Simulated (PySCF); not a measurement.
# How long does B3LYP take for C3H6B2O?

C3H6B2O (SMILES BOBC#CC) has 12 atoms, and is taken here as neutral and with spin multiplicity 1. An NMR calculation at the B3LYP/pcSseg-2 level (300 basis functions) finished in 37 s in PySCF, on 1 thread of an Arm Neoverse V2. Every run below took under a minute.

Neighbour distances include: B–O 1.33 to 1.34 Å, C–C 1.22 to 1.45 Å, B–C 1.52 Å, C–H 1.10 Å. NMR calculations, computed with PySCF 2.14.0 (with in-house routines). Settings: pcSseg-2 (300 functions); density fitting. Each one ran with 1 thread of an Arm Neoverse V2.

| Method | Mean C shielding (ppm) | Mean H shielding (ppm) | HOMO–LUMO gap (eV) | Wall time |
| --- | --- | --- | --- | --- |
| OPBE | 113.5 | 27.46 | 4.46 | 46 s |
| PBE | 106.8 | 27.42 | 4.37 | 46 s |
| B3LYP | 107.5 | 27.74 | 6.05 | 37 s |
| LC-ωPBE | 113.9 | 27.77 | 11.44 | 55 s |
| PBE0 | 111.5 | 27.59 | 6.48 | 43 s |

At the same numerical settings on the same kind of machine, PBE0 took about as long as PBE.

Each time is the wall time of a single run on a host shared with other jobs, which makes it rough. Results belong to these settings; their convergence is not shown here.
